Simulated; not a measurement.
CrSe: results and run times by method

The system is a crystal of composition CrSe. A run at the r²SCAN level (4 atoms, 6×6×4 k mesh) needed 23 s, on 1 thread of an Arm Neoverse V2. Every run below took under ten minutes.

Cell: 4 atoms, space group P6_3/mmc, edges of 3.684, 3.684 and 6.019 Å, angles of 90°, 90° and 120°, 17.69 Å³ per atom. Single points with forces, stress and populations, computed with an electronic-structure code. Settings: spin-polarised.

Method  Basis        k mesh  Gap (eV)  Pressure (GPa)  Net moment (μB)  Wall time  Hardware                    Notes
PBE+U   PAW, 420 eV  6×6×3   none      −9.8            0.00             2.2 s      2 threads, Arm Neoverse V2  U = 2 eV on Cr; total moment held
PBEsol  PAW, 420 eV  6×6×3   none      −19.2           0.00             2.6 s      2 threads, Arm Neoverse V2  total moment held
r²SCAN  PAW, 500 eV  6×6×4   none      7.9             7.89             23 s       1 thread, Arm Neoverse V2

No ratio to PBE+U is drawn for r²SCAN, since the runs differ in hardware and settings.

The starting cell is the same as above. Relaxation of cell and atoms, computed with an electronic-structure code. Further output: populations. Settings: plane waves to 500 eV with PAW; a 15×15×8 k mesh; spin-polarised. r²SCAN took 7.0 min on 1 thread of an Arm Neoverse V2. Result: relaxed volume 19.26 Å³/atom, no gap, net moment 8.00 μB.

The r²SCAN (single point) run was launched with:
    dft run input.yaml --threads 1 --pin off --max-ram 2560MiB --backend cpu --events-out ev --progress --plain --runs-dir out

Times are wall-clock times, each measured once on a host shared with other jobs, which makes it rough. The program was a development build of December 2026, and later builds may differ in speed. With spin, its times can include a search for a lower state. Some runs may not have reached the lowest state. The results hold for the settings shown, and need not be converged.
